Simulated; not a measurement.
# C3HSe at 2 levels of theory: results, times and hardware

C3HSe (SMILES [C-]#CC=[Se]) has 5 atoms, and is taken here with a charge of −1 and with spin multiplicity 3, which need not be its ground state. A run at the PBE0/def2-TZVPD level (177 basis functions) needed 67 s, on 2 threads of an Arm Neoverse V2.

Neighbour distances: C–Se 1.86 Å, C–C 1.28 to 1.38 Å, C–H 1.11 Å. Single point, run with an electronic-structure code. Settings: def2-TZVPD (177 functions); unrestricted. PBE0 took 67 s on 2 threads of an Arm Neoverse V2. Result: energy −2515.94765 hartree.

Another geometry was used too. Neighbour distances: C–Se 1.83 Å, C–C 1.26 to 1.35 Å, C–H 1.09 Å. Single point, run with an electronic-structure code. Settings: def2-SVPD (109 functions); unrestricted; no search from other starts. r²SCAN-D4 took 3.3 s on 2 threads of an Arm Neoverse V2. Result: energy −2515.89104 hartree.

The PBE0/def2-TZVPD run was launched with `dft run input.yaml --threads 2 --pin off --max-ram 4350MiB --events-out events.jsonl --progress --plain --runs-dir runs`.

Each time is the wall time of a single run on a shared host, where other jobs can slow it. The times of the program are those of a development build of December 2026. Unless noted, its times include a search for a lower state from other starts. Results belong to these settings; their convergence is not shown here.
